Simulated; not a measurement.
# C5H14Si at 2 levels of theory: results, times and hardware

C5H14Si has 20 atoms, and is taken here with a charge of −1 and with spin multiplicity 2. A run at the PBE0-D3(BJ)-ATM/cc-pVTZ-DK level (380 basis functions) took 30 s, on one NVIDIA H100 GPU and 2 threads of an AMD EPYC 7R13 (Zen 3). Every run below took under a minute.

No bond of normal length joins its 20 pieces, which come within 1.37 Å. The geometry need not be a minimum. Single point with forces, run with an electronic-structure code. Settings: cc-pVTZ-DK (380 functions); unrestricted. PBE0-D3(BJ)-ATM took 30 s on one NVIDIA H100 GPU and 2 threads of an AMD EPYC 7R13 (Zen 3). Result: energy −488.22610 hartree.

Another geometry was used too. Neighbour distances: Si–C 1.88 Å, C–C 1.53 to 1.54 Å, Si–H 1.49 Å, C–H 1.09 to 1.10 Å. Single point with forces, computed with an electronic-structure code. Settings: 6-31++G** (196 functions); unrestricted; no search from other starts; density fitting. PBE-D3(BJ) took 6.0 s on 2 threads of an AMD EPYC 7R13 (Zen 3). Result: energy −488.00751 hartree.

The PBE0-D3(BJ)-ATM/cc-pVTZ-DK run was launched with `dft run in.yaml --threads 2 --pin off --events-out ev --progress --plain --max-ram 32768MiB --backend cuda --devices 0, --max-vram 18GiB`.

Each time is the wall time of a single run on a host shared with other jobs, which makes it rough. Other jobs may have used the GPU too. The times of the program are those of a development build of December 2026. Unless noted, its times include a search for a lower state from other starts. The results hold for the settings shown, and need not be converged.
